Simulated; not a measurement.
# C2H5AlMg: results and run times by method

C2H5AlMg has 9 atoms, and is taken here as neutral and with spin multiplicity 1. A run at the CCSD(T)/def2-TZVP level (161 basis functions) needed 49 s, on 2 threads of an Arm Neoverse V1. Every run below took under a minute.

Neighbour distances include: Mg–Al 3.16 Å, Al–C 1.96 Å, C–C 1.35 Å, Al–H 1.60 Å. Single points, computed with an electronic-structure code. Each run used 2 threads of an Arm Neoverse V1.

| Method | Basis | Energy (hartree) | Correlation energy (hartree) | HOMO–LUMO gap (eV) | Dipole (D) | Wall time | Notes |
| --- | --- | --- | --- | --- | --- | --- | --- |
| PBE0 | def2-TZVPD (197 functions) | −521.38776 | – | 3.84 | 2.59 | 6.9 s | also forces |
| CCSD(T) | def2-TZVP (161 functions) | −520.82494 | −0.66134 | – | – | 49 s | 8 frozen orbitals |

No cost ratio is given, since the runs differ in settings.

Another geometry was used too. Neighbour distances include: Mg–Al 2.49 Å, Al–C 2.02 Å, C–C 1.33 Å, Al–H 1.60 to 1.62 Å. Single point, run with an electronic-structure code. Settings: def2-SVP (89 functions); no search from other starts. r²SCAN-D4 took 2.0 s on 2 threads of an Arm Neoverse V1. Result: energy −521.33027 hartree.

The CCSD(T)/def2-TZVP run was launched with `dft run input.yaml --threads 2 --pin off --max-ram 4350MiB --events-out events.jsonl --progress --plain --runs-dir runs`.

Each time is the wall time of a single run on a shared host, where other jobs can slow it. The times of the program are those of a development build of December 2026. Unless noted, its times include a search for a lower state from other starts. The results hold for the settings shown, and need not be converged.
